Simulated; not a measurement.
# What HF and r²SCAN cost for CHBI

CHBI (SMILES [B]=CI) has 4 atoms, and is taken here as neutral and with spin multiplicity 2. A run at the r²SCAN-D4/def2-SVP level (59 basis functions) needed 2.2 s, on 1 thread of an Arm Neoverse V2. Every run below took under ten seconds.

Neighbour distances: C–I 2.15 Å, B–C 1.38 Å, C–H 1.08 Å. Single points, computed with an electronic-structure code. Settings: unrestricted. Each run used 1 thread of an Arm Neoverse V2.
- r²SCAN-D4 (def2-SVP, 59 functions; no search from other starts; core potential): 2.2 s; energy −361.12028 hartree
- HF (STO-3G, 38 functions): 1.3 s; energy −6912.88207 hartree

No cost ratio is given, since the runs differ in settings. ⟨S²⟩ of the unrestricted determinant reaches 1.08, against 0.75 for a pure spin state.

The r²SCAN-D4/def2-SVP run was launched with `dft run input.yaml --threads 1 --pin off --max-ram 2610MiB --events-out events.jsonl --progress --plain --runs-dir runs`.

Times are wall-clock times, each measured once on a shared host, where other jobs can slow it. The program was a development build of December 2026, and later builds may differ in speed. Unless noted, its times include a search for a lower state from other starts. The results hold for the settings shown, and need not be converged.
